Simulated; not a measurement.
# The cost of calculations on CH3BFS

CH3BFS (SMILES FCB[S]) has 7 atoms, and is taken here as neutral and with spin multiplicity 2. A run at the r²SCAN-D4/def2-SVP level (75 basis functions) took 5.4 s, on 1 thread of an Intel Xeon at 2.5 GHz (Skylake/Cascade Lake).

Neighbour distances include: B–S 1.70 Å, C–F 1.37 Å, B–C 1.61 Å, C–H 1.10 Å. Single points, computed with an electronic-structure code. Settings: unrestricted. Each one ran with 1 thread of an Intel Xeon at 2.5 GHz (Skylake/Cascade Lake).

| Method | Basis | Energy (hartree) | Wall time | Notes |
| --- | --- | --- | --- | --- |
| r²SCAN-D4 | def2-SVP (75 functions) | −562.40899 | 5.4 s | no search from other starts |
| HF | STO-3G (27 functions) | −554.74533 | 0.80 s |  |

No cost ratio is given, since the runs differ in settings.

The r²SCAN-D4/def2-SVP run was launched with `dft run input.yaml --threads 1 --pin off --max-ram 2610MiB --events-out events.jsonl --progress --plain --runs-dir runs`.

Times are wall-clock times, each measured once on a host shared with other jobs, which makes it rough. The program was a development build of December 2026, and later builds may differ in speed. Unless noted, its times include a search for a lower state from other starts. Results belong to these settings; their convergence is not shown here.
